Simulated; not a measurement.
# How long does PBE0 take for C27H18N2S6?

C27H18N2S6 has 53 atoms, and is taken here with a charge of −1 and with spin multiplicity 2. A run at the PBE0-D4/def2-SVP level (604 basis functions) finished in 9.6 s, on one NVIDIA H100 GPU and 2 threads of an AMD EPYC 7R13 (Zen 3). Every run below took under ten seconds.

Neighbour distances: C–S 1.75 to 1.77 Å, C–N 1.18 to 1.45 Å, C–C 1.39 to 1.44 Å, C–H 1.10 to 1.12 Å. Single points, run with an electronic-structure code. Settings: def2-SVP (604 functions); unrestricted; no search from other starts; density fitting. Each one ran with one NVIDIA H100 GPU and 2 threads of an AMD EPYC 7R13 (Zen 3).

| Method | Energy (hartree) | Wall time | Notes |
| --- | --- | --- | --- |
| PBE-D4 | −3534.49019 | 5.5 s | started from an earlier run |
| PBE0-D4 | −3534.73114 | 9.6 s |  |

No cost ratio is given, since the runs differ in settings.

The PBE0-D4 run was launched with `dft run in.yaml --threads 2 --pin off --events-out ev --progress --plain --max-ram 31744MiB --backend cuda --devices 0, --max-vram 18GiB`.

Each time is the wall time of a single run on a shared host, where other jobs can slow it. Other jobs may have used the GPU too. The program was a development build of December 2026, and later builds may differ in speed. The results hold for the settings shown, and need not be converged.
